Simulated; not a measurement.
# Timings for C26H26S4Si2: PBE, PBE0 and more

C26H26S4Si2 (SMILES C[Si](C)(C)C#Cc1ccc(-c2ccc(-c3ccc(-c4ccc(C#C[Si](C)(C)C)s4)s3)s2)s1) has 58 atoms, and is taken here as neutral and with spin multiplicity 1. A run at the PBE0-D4/def2-SVP level (602 basis functions) finished in 7.5 s, on one NVIDIA H100 GPU and 2 threads of an AMD EPYC 7R13 (Zen 3), building on an earlier run. Every run below took under ten seconds.

Neighbour distances: C–S 1.75 to 1.76 Å, Si–C 1.85 to 1.89 Å, C–C 1.24 to 1.44 Å, C–H 1.10 to 1.11 Å. Single points, run with an electronic-structure code. Settings: def2-SVP (602 functions); no search from other starts; density fitting; started from an earlier run. Each one ran with one NVIDIA H100 GPU and 2 threads of an AMD EPYC 7R13 (Zen 3).
- PBE-D4 (also forces): 4.4 s; energy −3174.56270 hartree, HOMO–LUMO gap 1.65 eV, dipole 0.01 D
- r²SCAN-D4: 5.5 s; energy −3176.03822 hartree, HOMO–LUMO gap 1.77 eV
- PBE0-D4 (also forces): 7.5 s; energy −3174.83374 hartree, HOMO–LUMO gap 2.91 eV, dipole 0.01 D

No ratio to PBE-D4 is drawn for r²SCAN-D4 or PBE0-D4, because of different settings or a start from an earlier run.

The PBE0-D4 run was launched with `dft run in.yaml --threads 2 --pin off --events-out ev --progress --plain --max-ram 20480MiB --backend cuda --devices 0, --max-vram 18GiB`.

Each time is the wall time of a single run on a shared host, where other jobs can slow it. Other jobs may have used the GPU too. The times of the program are those of a development build of December 2026. The results hold for the settings shown, and need not be converged.
